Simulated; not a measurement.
VF2: results and run times by method

VF2 has 3 atoms, and is taken here as neutral and with spin multiplicity 4, which need not be its ground state. A run at the CCSDT(Q)/def2-SVP level (59 basis functions) needed 24 s, on one NVIDIA H100 GPU and 2 threads of an AMD EPYC 7R13 (Zen 3). Every run below took under a minute.

Neighbour distances: V–F 1.76 Å. Single points, computed with an electronic-structure code. Settings: def2-SVP (59 functions); unrestricted.

Method    Energy (hartree)  Correlation energy (hartree)  Wall time  Hardware                                            Notes
PBE       −1143.07494       –                             8.0 s      1 thread, AMD EPYC 7R13 (Zen 3)
r²SCAN    −1143.38157       –                             31 s       1 thread, AMD EPYC 7R13 (Zen 3)
HF        −1141.60488       –                             3.4 s      1 thread, AMD EPYC 7R13 (Zen 3)
B3LYP     −1143.50370       –                             6.5 s      1 thread, AMD EPYC 7R13 (Zen 3)
PBE0      −1143.08901       –                             3.7 s      1 thread, AMD EPYC 7R13 (Zen 3)
ωB97M-V   −1143.36769       –                             14 s       1 thread, AMD EPYC 7R13 (Zen 3)
B2PLYP    −1143.07115       –                             8.5 s      1 thread, AMD EPYC 7R13 (Zen 3)                     11 frozen orbitals
RPA@PBE   −1142.24562       −0.72776                      14 s       1 thread, AMD EPYC 7R13 (Zen 3)                     11 frozen orbitals
CCSD(T)   −1142.06844       −0.46356                      25 s       1 thread, AMD EPYC 7R13 (Zen 3)                     11 frozen orbitals
CCSDT(Q)  −1142.07141       −0.46652                      24 s       1 × NVIDIA H100 + 2 threads, AMD EPYC 7R13 (Zen 3)  11 frozen orbitals

No ratio to PBE is drawn for the higher levels, because of different hardware or searches for a lower state. CCSDT(Q) lies 2.97 millihartree below CCSD(T).

The CCSDT(Q) run was launched with:
    dft run in.yaml --threads 2 --pin off --events-out ev --progress --plain --max-ram 16896MiB --backend cuda --devices 0, --max-vram 18GiB

Each time is the wall time of a single run on a shared host, where other jobs can slow it. Other jobs may have used the GPU too. The program was a development build of December 2026, and later builds may differ in speed. Unless noted, its times include a search for a lower state from other starts. Results belong to these settings; their convergence is not shown here.
